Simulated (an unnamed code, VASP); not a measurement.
How long does HSE06 take for TiWC2?

The system is a crystal of composition TiWC2. A run at the HSE06 level (4 atoms, 8×8×8 k mesh) needed 2.7 min in the unnamed code, on one NVIDIA H100 GPU and 2 threads of an AMD EPYC 7R13 (Zen 3).

Cell: 4 atoms, space group R-3m, edges of 5.357 Å, angles of 33.3°, 10.31 Å³ per atom. Single points with forces and stress, run with the unnamed code. Settings: no spin polarisation.

Method  Basis        k mesh  Gap (eV)  Pressure (GPa)  Largest force (eV/Å)  Wall time  Hardware                                            Notes
PBE     PAW, 420 eV  8×8×8   none      −1.3            0.082                 1.4 s      4 threads, Arm Neoverse V1                          also populations and fields on a grid
r²SCAN  PAW, 500 eV  7×7×7   none      −3.9            0.157                 9.7 s      2 threads, Arm Neoverse V2                          also bands on a path, fields on a grid and band characters
HSE06   PAW, 420 eV  8×8×8   none      −8.9            0.053                 2.7 min    1 × NVIDIA H100 + 2 threads, AMD EPYC 7R13 (Zen 3)  also bands on a path
PBE0    PAW, 420 eV  8×8×8   none      −9.1            0.004                 54 s       1 × NVIDIA H100 + 2 threads, AMD EPYC 7R13 (Zen 3)

No ratio to PBE is drawn for r²SCAN, HSE06 or PBE0, since the runs differ in hardware and settings.

The cell is the same as above. Single points with forces and stress, run with VASP 6.6.1. Settings: no spin polarisation.

Method  Basis                                  k mesh    Gap (eV)  Pressure (GPa)  Largest force (eV/Å)  Hardware                                                  Notes
PBE     PAW (C_GW, Ti_sv_GW, W_sv_GW), 450 eV  5×5×5     none      –               0.103                 1 MPI rank, Intel Xeon Platinum 8559C (Emerald Rapids)    also fields on a grid
r²SCAN  PAW (C, Ti_sv, W_sv), 660 eV           10×10×10  none      −2.8            0.065                 1 MPI rank, Intel Xeon 6975P-C (Granite Rapids)
PBE0    PAW (C, Ti_sv, W_sv), 520 eV           5×5×5     none      −9.1            0.169                 4 MPI ranks, Intel Xeon Platinum 8488C (Sapphire Rapids)

The starting cell is the same as above. Relaxations of cell and atoms, run with the unnamed code. Settings: plane waves to 420 eV with PAW; no spin polarisation.

Method  k mesh    Relaxed volume (Å³/atom)  Gap (eV)  Wall time  Hardware                                             Notes
PBE     18×18×18  10.27                     none      3.4 min    1 thread, Intel Xeon Platinum 8259CL (Cascade Lake)  also fields on a grid
PBE0    6×6×6     10.01                     none      2.2 min    1 × NVIDIA H100 + 2 threads, AMD EPYC 7R13 (Zen 3)

No cost ratio is given, since the runs differ in hardware and settings.

The starting cell is the same as at the start above. Relaxations at fixed volume, run with the unnamed code. Settings: a 10×10×10 k mesh; no spin polarisation. Each run used 4 threads of an Arm Neoverse V2.

Method  Basis        Gap (eV)  Wall time
PBE-D4  PAW, 420 eV  none      5.9 s
r²SCAN  PAW, 500 eV  none      8.3 s

No cost ratio is given, since the runs differ in settings.

The r²SCAN (unnamed code, relaxation) run was launched with:
    dft run input.yaml --threads 4 --pin off --max-ram 8192MiB --backend cpu --events-out ev --progress --plain --runs-dir out

Each time is the wall time of a single run on a shared host, where other jobs can slow it. Other jobs may have used the GPU too. The unnamed code was a development build of December 2026, and later builds may differ in speed. The 5×5×5 mesh is coarse. The results hold for the settings shown, and need not be converged.
